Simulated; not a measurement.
# Timings for C5H7PSSi: r²SCAN, CCSD(T) and more

C5H7PSSi (SMILES [SiH3]c1cccpc1S) has 15 atoms, and is taken here as neutral and with spin multiplicity 1. A run at the CCSD(T)/def2-SVP level (159 basis functions) took 1.9 min, on 2 threads of an Intel Xeon at 2.5 GHz (Skylake/Cascade Lake). Every run below took under five minutes.

Neighbour distances include: C–S 1.78 Å, C–P 1.75 to 1.78 Å, Si–C 1.90 Å, C–C 1.40 to 1.42 Å. Single points, computed with an electronic-structure code. Each one ran with 2 threads of an Intel Xeon at 2.5 GHz (Skylake/Cascade Lake).

| Method | Basis | Energy (hartree) | Correlation energy (hartree) | Wall time | Notes |
| --- | --- | --- | --- | --- | --- |
| MP2 | def2-TZVPP (379 functions) | −1221.92993 | −1.24533 | 69 s | 20 frozen orbitals |
| CCSD(T) | def2-SVP (159 functions) | −1221.23702 | −1.11923 | 1.9 min | 20 frozen orbitals |

No ratio is drawn from the two times, since the runs differ in settings.

Another geometry was used too. Neighbour distances include: C–S 1.77 Å, C–P 1.73 to 1.75 Å, Si–C 1.89 Å, C–C 1.38 to 1.39 Å. Single point, run with an electronic-structure code. Settings: def2-SVP (159 functions); no search from other starts. r²SCAN-D4 took 9.0 s on 2 threads of an Intel Xeon at 2.5 GHz (Skylake/Cascade Lake). Result: energy −1223.10963 hartree, HOMO–LUMO gap 3.38 eV.

The CCSD(T)/def2-SVP run was launched with `dft run input.yaml --threads 2 --pin off --max-ram 5220MiB --events-out events.jsonl --progress --plain --runs-dir runs`.

Times are wall-clock times, each measured once on a host shared with other jobs, which makes it rough. The times of the program are those of a development build of December 2026. Unless noted, its times include a search for a lower state from other starts. The results hold for the settings shown, and need not be converged.
